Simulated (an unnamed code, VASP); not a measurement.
# Timings for In2S: PBE and r²SCAN

The system is a crystal of composition In2S. A relaxation of cell and atoms at the r²SCAN level (3 atoms, 9×9×8 k mesh) needed 62 min in VASP, with 1 MPI rank on an Intel Xeon (Emerald Rapids).

Starting cell: 3 atoms, space group P6/mmm, edges of 4.415, 4.415 and 4.361 Å, angles of 90°, 90° and 120°, 24.54 Å³ per atom. Relaxation of cell and atoms, run with VASP 6.6.1. Settings: plane waves to 550 eV with PAW (In_d, S); a 9×9×8 k mesh; no spin polarisation. r²SCAN took 62 min with 1 MPI rank on an Intel Xeon (Emerald Rapids). Result: relaxed volume 26.03 Å³/atom, no gap.

The time of r²SCAN includes a first relaxation with PBE, which took 10 min.

Starting cell: 3 atoms, space group P6/mmm, edges of 4.973, 4.973 and 3.751 Å, angles of 90°, 90° and 120°, 26.78 Å³ per atom. Relaxation of cell and atoms, run with the unnamed code. Settings: plane waves to 420 eV with PAW; a 12×12×12 k mesh; no spin polarisation; PBE. Result: relaxed volume 26.56 Å³/atom, no gap.

Each step of the r²SCAN run was launched with `mpirun -np 1 vasp_std > vasp.out`.

Each time is the wall time of a single run on a host shared with other jobs, which makes it rough. The unnamed code was a development build of December 2026. The results hold for the settings shown, and need not be converged.
